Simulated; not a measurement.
# The cost of calculations on CH2BNO

CH2BNO (SMILES BOC#N) has 6 atoms, and is taken here as neutral and with spin multiplicity 1. A run at the CCSD(T)/def2-TZVPP level (152 basis functions) took 22 s, on 2 threads of an Arm Neoverse V1.

Neighbour distances: C–O 1.29 Å, B–O 1.38 Å, C–N 1.15 Å, B–H 1.19 Å. Single points, computed with an electronic-structure code. Each run used 2 threads of an Arm Neoverse V1.

| Method | Basis | Energy (hartree) | Correlation energy (hartree) | HOMO–LUMO gap (eV) | Dipole (D) | Wall time | Notes |
| --- | --- | --- | --- | --- | --- | --- | --- |
| LDA | def2-TZVPP (152 functions) | −192.56772 | – | 5.07 | – | 0.76 s |  |
| BLYP-D4 | def2-TZVPP (152 functions) | −194.15892 | – | 5.10 | – | 1.4 s |  |
| B97M-V | def2-TZVPP (152 functions) | −194.16870 | – | 5.62 | – | 7.0 s |  |
| r²SCAN-D4 | def2-TZVPP (152 functions) | −194.08207 | – | 5.73 | 3.38 | 3.0 s | also forces |
| HSE06-D4 | def2-TZVPP (152 functions) | −193.95349 | – | 6.69 | – | 1.8 s |  |
| PBE0-D4 | def2-TZVPP (152 functions) | −193.96348 | – | 7.48 | – | 1.6 s |  |
| r²SCANh-D4 | def2-TZVPP (152 functions) | −194.07020 | – | 6.60 | – | 3.0 s |  |
| B2PLYP | def2-TZVPP (152 functions) | −194.05084 | – | – | – | 2.9 s | 4 frozen orbitals |
| MP2 | aug-cc-pVDZ (110 functions) | −193.60695 | −0.56017 | – | – | 1.0 s | 4 frozen orbitals |
| RPA@PBE | def2-TZVPP (152 functions) | −194.10431 | −1.04452 | – | – | 3.0 s | 4 frozen orbitals |
| CCSD(T) | def2-TZVPP (152 functions) | −193.80851 | −0.70512 | – | – | 22 s | 4 frozen orbitals |

With matching settings and hardware, B2PLYP/def2-TZVPP took about 2.1 times as long as BLYP-D4/def2-TZVPP, RPA@PBE/def2-TZVPP about 2.2 times and CCSD(T)/def2-TZVPP about 16 times. No ratio to BLYP-D4/def2-TZVPP is drawn for r²SCAN-D4/def2-TZVPP or MP2/aug-cc-pVDZ, since the runs differ in settings.

The CCSD(T)/def2-TZVPP run was launched with `dft run in.yaml --threads 2 --pin off --events-out ev --progress --plain --max-ram 4352MiB`.

Each time is the wall time of a single run on a host shared with other jobs, which makes it rough. The program was a development build of December 2026, and later builds may differ in speed. Unless noted, its times include a search for a lower state from other starts. Results belong to these settings; their convergence is not shown here.
